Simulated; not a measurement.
# Si25PH36 at 5 levels of theory: results, times and hardware

Si25PH36 has 62 atoms, and is taken here as neutral and with spin multiplicity 2. A run at the MP2/def2-SVP level (648 basis functions) needed 17 s, on one NVIDIA H100 GPU and 4 threads of an AMD EPYC 7R13 (Zen 3), building on an earlier run. Every run below took under a minute.

Neighbour distances: Si–P 2.28 to 2.29 Å, Si–Si 2.34 to 2.37 Å, P–H 1.44 Å, Si–H 1.50 to 1.51 Å. Single points, computed with an electronic-structure code. Settings: def2-SVP (648 functions); unrestricted; no search from other starts; started from an earlier run. Hardware for each run: one NVIDIA H100 GPU and 4 threads of an AMD EPYC 7R13 (Zen 3).

| Method | Energy (hartree) | Correlation energy (hartree) | Dipole (D) | Wall time | Notes |
| --- | --- | --- | --- | --- | --- |
| PBE-D4 | −7594.42912 | – | 1.64 | 7.5 s | density fitting; also forces |
| r²SCAN-D4 | −7597.61323 | – | – | 9.6 s | density fitting |
| HF | −7582.75161 | – | – | 11 s | density fitting |
| PBE0-D4 | −7595.20468 | – | – | 15 s | density fitting |
| MP2 | −7585.32543 | −2.57367 | – | 17 s | 130 frozen orbitals |

No ratio to PBE-D4 is drawn for r²SCAN-D4, PBE0-D4 or MP2, since the runs differ in settings.

The MP2 run was launched with `dft run in.yaml --threads 4 --pin off --events-out ev --progress --plain --max-ram 46080MiB --backend cuda --devices 0, --max-vram 37GiB`.

Each time is the wall time of a single run on a host shared with other jobs, which makes it rough. Other jobs may have used the GPU too. The times of the program are those of a development build of December 2026. Results belong to these settings; their convergence is not shown here.
